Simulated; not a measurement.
# What BHLYP and B3LYP cost for SiH3OF

SiH3OF has 6 atoms, and is taken here as neutral and with spin multiplicity 1. A geometry optimisation at the B3LYP-D4/def2-SVP level (61 basis functions) finished in 4.7 s, on 1 thread of an AMD EPYC 9R45 (Zen 5). Every run below took under a minute.

Neighbour distances at the start: Si–O 1.65 Å, Si–H 1.52 Å, F–H 0.92 Å, O–H 0.96 Å. No bond of normal length joins SiH2O and HF, which come within 2.66 Å. Geometry optimisation, run with an electronic-structure code. Settings: def2-mTZVP (74 functions). BHLYP took 21 s on 1 thread of an AMD EPYC 9R45 (Zen 5). Result: energy −466.34463 hartree, dipole 1.85 D.

Neighbour distances at the start: Si–O 1.67 Å, Si–H 1.55 Å, F–H 0.93 Å, O–H 0.97 Å. No bond of normal length joins SiH2O and HF, which come within 2.66 Å. Geometry optimisation, computed with an electronic-structure code. Settings: def2-SVP (61 functions). B3LYP-D4 took 4.7 s on 1 thread of an AMD EPYC 9R45 (Zen 5). Result: energy −466.13694 hartree, dipole 1.08 D.

The B3LYP-D4/def2-SVP run was launched with `dft run input.yaml --threads 1 --pin off --max-ram 2048MiB --backend cpu --events-out ev --progress --plain --runs-dir out`.

Each time is the wall time of a single run on a shared host, where other jobs can slow it. The program was a development build of December 2026, and later builds may differ in speed. Unless noted, its times include a search for a lower state from other starts. Results belong to these settings; their convergence is not shown here.
